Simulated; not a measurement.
# What LDA and CCSD(T) cost for CH5F2NSi2

CH5F2NSi2 (SMILES N=C(F)[SiH](F)[SiH3]) has 11 atoms, and is taken here as neutral and with spin multiplicity 1. A run at the CCSD(T)/def2-TZVPP level (278 basis functions) needed 2.6 min, on 4 threads of an Intel Xeon at 2.6 GHz. Every run below took under five minutes.

Neighbour distances include: Si–Si 2.34 Å, Si–F 1.60 Å, Si–C 1.90 Å, C–F 1.35 Å. Single points, run with an electronic-structure code. Each run used 4 threads of an Intel Xeon at 2.6 GHz.

| Method | Basis | Energy (hartree) | Correlation energy (hartree) | HOMO–LUMO gap (eV) | Dipole (D) | Wall time | Notes |
| --- | --- | --- | --- | --- | --- | --- | --- |
| LDA | def2-TZVPP (278 functions) | −870.32035 | – | 4.87 | – | 1.3 s |  |
| BLYP-D4 | def2-TZVPP (278 functions) | −874.69781 | – | 5.08 | – | 2.1 s |  |
| B97M-V | def2-TZVPP (278 functions) | −874.49875 | – | 5.63 | – | 7.5 s |  |
| r²SCAN-D4 | def2-TZVPP (278 functions) | −874.54280 | – | 5.55 | 1.02 | 4.0 s | also forces |
| HSE06-D4 | def2-TZVPP (278 functions) | −874.16192 | – | 6.53 | – | 3.3 s |  |
| PBE0-D4 | def2-TZVPP (278 functions) | −874.18858 | – | 7.31 | – | 2.8 s |  |
| r²SCANh-D4 | def2-TZVPP (278 functions) | −874.52215 | – | 6.39 | – | 4.3 s |  |
| PBE-QIDH | def2-TZVPP (278 functions) | −873.97034 | – | – | – | 5.5 s | 14 frozen orbitals |
| MP2 | def2-SVPD (174 functions) | −872.50972 | −0.89313 | – | – | 1.4 s | 14 frozen orbitals; no search from other starts |
| RPA@PBE | def2-TZVPP (278 functions) | −873.85116 | −1.76989 | – | – | 5.0 s | 14 frozen orbitals |
| CCSD(T) | def2-TZVPP (278 functions) | −873.34534 | −1.17740 | – | – | 2.6 min | 14 frozen orbitals |

At the same numerical settings on the same kind of machine, PBE-QIDH/def2-TZVPP took about 4.2 times as long as LDA/def2-TZVPP, RPA@PBE/def2-TZVPP about 3.8 times and CCSD(T)/def2-TZVPP about 120 times. No ratio to LDA/def2-TZVPP is drawn for r²SCAN-D4/def2-TZVPP or MP2/def2-SVPD, since the runs differ in settings.

The CCSD(T)/def2-TZVPP run was launched with `dft run in.yaml --threads 4 --pin off --events-out ev --progress --plain --max-ram 10444MiB`.

Each time is the wall time of a single run on a host shared with other jobs, which makes it rough. The program was a development build of December 2026, and later builds may differ in speed. Unless noted, its times include a search for a lower state from other starts. Results belong to these settings; their convergence is not shown here.
